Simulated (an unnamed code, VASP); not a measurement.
How long does r²SCAN take for Sn3C5?

The system is a crystal of composition Sn3C5. A run at the r²SCAN level (8 atoms, 8×8×4 k mesh) finished in 39 s in the unnamed code, on 1 thread of an Arm Neoverse V2.

Starting cell: 8 atoms, space group P4/mmm, edges of 3.724, 3.724 and 9.365 Å, angles of 90°, 16.24 Å³ per atom. Relaxation of cell and atoms, run with VASP 6.6.1. Settings: plane waves to 600 eV with PAW (C, Sn_d); an 8×8×4 k mesh; no spin polarisation; PBE. Result: relaxed volume 16.22 Å³/atom, no gap.

Another cell: 8 atoms, space group P4/mmm, edges of 3.729, 3.729 and 9.344 Å, angles of 90°, 16.24 Å³ per atom. Single point with forces and stress, computed with the unnamed code. Settings: plane waves to 500 eV with PAW; an 8×8×4 k mesh; no spin polarisation. r²SCAN took 39 s on 1 thread of an Arm Neoverse V2. Result: no gap, pressure −2.1 GPa, largest force 0.367 eV/Å.

The r²SCAN run was launched with:
    dft run input.yaml --threads 1 --pin off --max-ram 2560MiB --backend cpu --events-out ev --progress --plain --runs-dir out

Times are wall-clock times, each measured once on a shared host, where other jobs can slow it. The times of the unnamed code are those of a development build of December 2026. Results belong to these settings; their convergence is not shown here.
